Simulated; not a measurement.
The cost of calculations on C4H4BNOS

C4H4BNOS (SMILES Bc1cnc(C=O)s1) has 12 atoms, and is taken here as neutral and with spin multiplicity 1. A run at the CCSD(T)/def2-SVP level (136 basis functions) finished in 24 s, on 2 threads of an Intel Xeon 6975P-C (Granite Rapids). Every run below took under a minute.

Neighbour distances include: C–S 1.72 to 1.73 Å, C–O 1.20 Å, C–N 1.31 to 1.34 Å, C–C 1.39 to 1.48 Å. Single points, computed with an electronic-structure code. Each run used 2 threads of an Intel Xeon 6975P-C (Granite Rapids).

Method   Basis                       Energy (hartree)  Correlation energy (hartree)  Wall time  Notes
MP2      def2-TZVPP (315 functions)  −706.74224        −1.31736                      16 s       12 frozen orbitals
CCSD(T)  def2-SVP (136 functions)    −706.08319        −1.15169                      24 s       12 frozen orbitals

No ratio is drawn from the two times, since the runs differ in settings.

Another geometry was used too. Neighbour distances include: C–S 1.73 to 1.74 Å, C–O 1.20 Å, C–N 1.30 to 1.33 Å, C–C 1.39 to 1.45 Å. Single point, run with an electronic-structure code. Settings: def2-SVP (136 functions); no search from other starts. r²SCAN-D4 took 2.7 s on 2 threads of an Intel Xeon 6975P-C (Granite Rapids). Result: energy −707.26699 hartree, HOMO–LUMO gap 2.70 eV.

The CCSD(T)/def2-SVP run was launched with:
    dft run input.yaml --threads 2 --pin off --max-ram 5220MiB --events-out events.jsonl --progress --plain --runs-dir runs

Times are wall-clock times, each measured once on a host shared with other jobs, which makes it rough. The times of the program are those of a development build of December 2026. Unless noted, its times include a search for a lower state from other starts. The results hold for the settings shown, and need not be converged.
